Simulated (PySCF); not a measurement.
# C4H6NO3S at 2 levels of theory: results, times and hardware

C4H6NO3S (SMILES O=S(=O)([O-])C1C=NCC1) has 15 atoms, and is taken here with a charge of −1 and with spin multiplicity 1. An NMR calculation at the PBE0/pcSseg-1 level (190 basis functions) finished in 36 s in PySCF, on 1 thread of an Arm Neoverse V1.

Neighbour distances include: S–O 1.45 to 1.46 Å, C–S 1.87 Å, C–N 1.27 to 1.45 Å, C–C 1.46 to 1.55 Å. NMR calculations, computed with PySCF 2.14.0 (with in-house routines). Settings: pcSseg-1 (190 functions); density fitting.
- BP86: 47 s on 1 thread of an Intel Xeon Platinum 8488C (Sapphire Rapids); mean C shielding 94.5 ppm, mean H shielding 27.70 ppm, HOMO–LUMO gap 3.45 eV
- PBE0 (also field gradients and fields on a grid): 36 s on 1 thread of an Arm Neoverse V1; mean C shielding 100.2 ppm, mean H shielding 27.79 ppm, HOMO–LUMO gap 6.04 eV

No ratio is drawn from the two times, since the runs differ in hardware and settings.

Each time is the wall time of a single run on a shared host, where other jobs can slow it. Results belong to these settings; their convergence is not shown here.
